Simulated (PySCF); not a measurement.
# C9H14O: results and run times by method

C9H14O (SMILES CCOC=CC1CC12CC2) has 24 atoms, and is taken here as neutral and with spin multiplicity 1. An NMR calculation at the PBE0/pcSseg-1 level (240 basis functions) needed 51 s in PySCF, on 1 thread of an Arm Neoverse V2.

Neighbour distances: C–O 1.34 to 1.41 Å, C–C 1.34 to 1.53 Å, C–H 1.09 to 1.11 Å. NMR calculations, computed with PySCF 2.14.0 (with in-house routines). Settings: pcSseg-1 (240 functions); density fitting. Each run used 1 thread of an Arm Neoverse V2.
- PBE: 61 s; mean C shielding 132.8 ppm, mean H shielding 29.14 ppm, HOMO–LUMO gap 4.81 eV
- PBE0 (also field gradients): 51 s; mean C shielding 138.3 ppm, mean H shielding 29.26 ppm, HOMO–LUMO gap 6.91 eV

No cost ratio is given, since the runs differ in settings.

Each time is the wall time of a single run on a shared host, where other jobs can slow it. Results belong to these settings; their convergence is not shown here.
